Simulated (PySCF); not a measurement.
# The cost of calculations on C2H9Ge2N

C2H9Ge2N (SMILES C=C[N]([GeH3])[GeH3]) has 14 atoms, and is taken here as neutral and with spin multiplicity 1. An NMR calculation at the PBE0/pcSseg-1 level (178 basis functions) finished in 25 s in PySCF, on 1 thread of an Arm Neoverse V1. Every run below took under a minute.

Neighbour distances include: Ge–N 1.83 to 1.84 Å, C–N 1.39 Å, C–C 1.33 Å, Ge–H 1.49 to 1.51 Å. NMR calculations with field gradients, computed with PySCF 2.14.0 (with in-house routines). Settings: density fitting. Each run used 1 thread of an Arm Neoverse V1.

| Method | Basis | Mean C shielding (ppm) | Mean H shielding (ppm) | HOMO–LUMO gap (eV) | Wall time | Notes |
| --- | --- | --- | --- | --- | --- | --- |
| revPBE | 6-311G** (196 functions) | 71.5 | 27.20 | 4.26 | 53 s | also a triplet excitation and fields on a grid |
| PBE0 | pcSseg-1 (178 functions) | 65.0 | 27.05 | 6.39 | 25 s |  |

No ratio is drawn from the two times, since the runs differ in settings.

Each time is the wall time of a single run on a host shared with other jobs, which makes it rough. The results hold for the settings shown, and need not be converged.
